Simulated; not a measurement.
K2Cl2: results and run times by method

K2Cl2 has 4 atoms, and is taken here with a charge of +1 and with spin multiplicity 2. A run at the CCSD(T)/def2-TZVPP level (150 basis functions) needed 59 s, on 4 threads of an Arm Neoverse V2, building on an earlier run.

Neighbour distances: K–K 3.92 Å, K–Cl 2.88 Å. Single points, computed with an electronic-structure code. Settings: unrestricted; no search from other starts; started from an earlier run. Each one ran with 4 threads of an Arm Neoverse V2.

Method     Basis                       Energy (hartree)  Correlation energy (hartree)  Wall time  Notes
PBE-D4     def2-TZVP (140 functions)   −2119.37515       –                             5.5 s
r²SCAN-D4  def2-TZVP (140 functions)   −2120.05433       –                             14 s
PBE0-D4    def2-TZVP (140 functions)   −2119.53274       –                             5.5 s
CCSD(T)    def2-TZVPP (150 functions)  −2118.01302       −0.75442                      59 s       20 frozen orbitals

No ratio to PBE-D4/def2-TZVP is drawn for r²SCAN-D4/def2-TZVP, PBE0-D4/def2-TZVP or CCSD(T)/def2-TZVPP, because of different settings or a start from an earlier run.

The CCSD(T)/def2-TZVPP run was launched with:
    dft run in.yaml --threads 4 --pin off --events-out ev --progress --plain --max-ram 3916MiB

Each time is the wall time of a single run on a shared host, where other jobs can slow it. The program was a development build of December 2026, and later builds may differ in speed. Results belong to these settings; their convergence is not shown here.
